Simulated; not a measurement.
# What PBEsol and HSE06 cost for BeB47N48

The system is a supercell of composition BeB47N48 with a charge of −1 per cell. A run at the HSE06 level (96 atoms, 1×1×1 shifted k mesh) took 9.8 s, on one NVIDIA GB200 GPU and 8 threads of an Arm Neoverse V2. Every run below took under ten seconds.

Cell: 96 atoms, edges of 7.623, 8.802 and 8.407 Å, angles of 90°, 5.88 Å³ per atom. Single point with forces, populations and analysis of states, computed with an electronic-structure code. Settings: plane waves to 420 eV with PAW; a 1×1×1 shifted k mesh; no spin polarisation; symmetry off. HSE06 took 9.8 s on one NVIDIA GB200 GPU and 8 threads of an Arm Neoverse V2. Result: gap 7.73 eV, largest force 0.058 eV/Å.

Starting cell: 96 atoms, edges of 7.623, 8.802 and 8.407 Å, angles of 90°, 5.88 Å³ per atom. Its atoms' positions may differ from those above. Relaxation of the atoms, computed with an electronic-structure code. Further output: populations. Settings: plane waves to 420 eV with PAW; a 1×1×1 shifted k mesh; no spin polarisation; symmetry off. PBEsol took 3.6 s on one NVIDIA GB200 GPU and 8 threads of an Arm Neoverse V2. Result: gap 6.08 eV.

The HSE06 run was launched with `dft run in.yaml --threads 8 --pin off --max-ram 118750MiB --runs-dir r --events-out ev --progress --plain --backend cuda --devices 0, --max-vram 170GiB`.

Each time is the wall time of a single run on a host shared with other jobs, which makes it rough. Other jobs may have used the GPU too. The program was a development build of December 2026, and later builds may differ in speed. Gaps lie between the cell's highest filled and lowest empty level on the k mesh. The 1×1×1 mesh is coarse, and a denser one would cost more. Results belong to these settings; their convergence is not shown here.
